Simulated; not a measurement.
# How long does HSE06 take for Ga12CO18?

The system is a supercell of composition Ga12CO18 with a charge of +1 per cell. A run at the HSE06 level (31 atoms, 1×1×1 shifted k mesh) needed 90 s, on 8 threads of an Arm Neoverse V1, building on an earlier run. Every run below took under five minutes.

Cell: 31 atoms, edges of 9.250, 5.877 and 6.416 Å, angles of 103.3°, 103.9° and 90°, 10.61 Å³ per atom. Single points with forces, run with an electronic-structure code. Settings: a 1×1×1 shifted k mesh; spin-polarised; total moment held. Each run used 8 threads of an Arm Neoverse V1.

| Method | Basis | Gap (eV) | Largest force (eV/Å) | Net moment (μB) | Wall time | Notes |
| --- | --- | --- | --- | --- | --- | --- |
| LDA | PAW (an earlier set), 420 eV | 0.78 | 0.577 | 1.00 | 5.5 s |  |
| PBE | PAW (an earlier set), 550 eV | 1.13 | 0.014 | 1.00 | 7.8 s |  |
| r²SCAN | PAW (an earlier set), 500 eV | 1.83 | 0.252 | 1.00 | 12 s |  |
| HSE06 | PAW (an earlier set), 420 eV | 2.72 | 0.368 | 1.00 | 90 s | started from an earlier run; also populations, field gradients and analysis of states |

No ratio to PBE is drawn for r²SCAN or HSE06, since the runs differ in settings. From LDA to HSE06 the gap goes from 0.78 to 2.72 eV. At one k point in this cell, the results of HSE06 may be off.

The HSE06 run was launched with `dft run input.yaml --threads 8 --pin off --max-ram 18841MiB --backend cpu --events-out ev --progress --plain --runs-dir out`.

Times are wall-clock times, each measured once on a shared host, where other jobs can slow it. The times of the program are those of a development build of December 2026. With spin, its times can include a search for a lower state. Gaps lie between the cell's highest filled and lowest empty level on the k mesh. The 1×1×1 mesh is coarse, and a denser one would cost more. Results belong to these settings; their convergence is not shown here.
